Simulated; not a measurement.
# MoCu14 at 3 levels of theory: results, times and hardware

The system is a supercell of composition MoCu14. A run at the r²SCAN level (15 atoms, 4×4×4 k mesh) finished in 19 s, on 8 threads of an AMD EPYC 9R45 (Zen 5). Every run below took under a minute.

Cell: 15 atoms, edges of 6.288 Å, angles of 109.5°, 12.76 Å³ per atom. Single points with forces, computed with an electronic-structure code. Settings: a 4×4×4 k mesh; no spin polarisation. Each run used 8 threads of an AMD EPYC 9R45 (Zen 5).

| Method | Basis | Gap (eV) | Largest force (eV/Å) | Wall time |
| --- | --- | --- | --- | --- |
| LDA | PAW (an earlier set), 420 eV | none | 0.166 | 10 s |
| PBEsol | PAW (an earlier set), 420 eV | none | 0.094 | 11 s |
| r²SCAN | PAW (an earlier set), 500 eV | none | 0.064 | 19 s |

No ratio to LDA is drawn for r²SCAN, since the runs differ in settings.

The r²SCAN run was launched with `dft run input.yaml --threads 8 --pin off --max-ram 19783MiB --backend cpu --events-out ev --progress --plain --runs-dir out`.

Times are wall-clock times, each measured once on a host shared with other jobs, which makes it rough. The program was a development build of December 2026, and later builds may differ in speed. The results hold for the settings shown, and need not be converged.
